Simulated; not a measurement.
# Sr4O3: results and run times by method

Sr4O3 has 7 atoms, and is taken here as neutral and with spin multiplicity 1. A run at the CCSD(T)/def2-SVP level (134 basis functions) finished in 18 s, on 4 threads of an AMD EPYC 9R45 (Zen 5), building on an earlier run.

Neighbour distances: Sr–Sr 3.82 to 4.00 Å, Sr–O 2.23 to 2.34 Å, O–O 1.53 Å. Single points, computed with an electronic-structure code. Settings: no search from other starts; core potential; started from an earlier run. Each one ran with 4 threads of an AMD EPYC 9R45 (Zen 5).

| Method | Basis | Energy (hartree) | Correlation energy (hartree) | HOMO–LUMO gap (eV) | Dipole (D) | Wall time | Notes |
| --- | --- | --- | --- | --- | --- | --- | --- |
| LDA | def2-TZVP (225 functions) | −346.79339 | – | 0.62 | – | 0.80 s |  |
| PBE-D4 | def2-TZVP (225 functions) | −348.55674 | – | 0.62 | 1.94 | 1.5 s | also forces |
| r²SCAN-D4 | def2-TZVP (225 functions) | −348.71149 | – | 0.73 | – | 2.4 s |  |
| PBE0-D4 | def2-TZVP (225 functions) | −348.49781 | – | 1.39 | – | 1.8 s |  |
| ωB97X-V | def2-TZVP (225 functions) | −348.61127 | – | 3.70 | – | 4.9 s |  |
| PBE-QIDH | def2-TZVP (225 functions) | −348.23714 | – | – | – | 3.1 s | 3 frozen orbitals |
| MP2 | def2-TZVP (225 functions) | −347.64886 | −1.43179 | – | – | 1.9 s | 3 frozen orbitals |
| CCSD(T) | def2-SVP (134 functions) | −346.89483 | −0.98502 | – | – | 18 s | 3 frozen orbitals |

No ratio to PBE-D4/def2-TZVP is drawn for the higher levels, since the runs differ in settings.

The CCSD(T)/def2-SVP run was launched with `dft run in.yaml --threads 4 --pin off --events-out ev --progress --plain --max-ram 4787MiB`.

Each time is the wall time of a single run on a host shared with other jobs, which makes it rough. The times of the program are those of a development build of December 2026. The results hold for the settings shown, and need not be converged.
